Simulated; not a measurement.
# Timings for V24Si48: PBEsol and r²SCAN

The system is a supercell of composition V24Si48. A run at the r²SCAN level (72 atoms, 6×6×2 k mesh) finished in 95 s, on 8 threads of an AMD EPYC 7R43 (Zen 3).

Cell: 72 atoms, edges of 9.065, 9.065 and 12.640 Å, angles of 90°, 90° and 120°, 12.49 Å³ per atom. Single point with forces, run with an electronic-structure code. Settings: plane waves to 500 eV with PAW; a 6×6×2 k mesh; no spin polarisation. r²SCAN took 95 s on 8 threads of an AMD EPYC 7R43 (Zen 3). Result: no gap, largest force 0.026 eV/Å.

Another structure of this composition: 72 atoms, edges of 9.048, 9.048 and 12.633 Å, angles of 90°, 90° and 120°, 12.44 Å³ per atom. Single point with forces, computed with an electronic-structure code. Settings: plane waves to 420 eV with PAW; a 6×6×2 k mesh; no spin polarisation. PBEsol took 65 s on 8 threads of an Intel Xeon Platinum 8175M (Skylake). Result: no gap, largest force 0.029 eV/Å.

The r²SCAN run was launched with `dft run input.yaml --threads 8 --pin off --max-ram 34816MiB --backend cpu --events-out ev --progress --plain --runs-dir out`.

Each time is the wall time of a single run on a shared host, where other jobs can slow it. The times of the program are those of a development build of December 2026. Results belong to these settings; their convergence is not shown here.
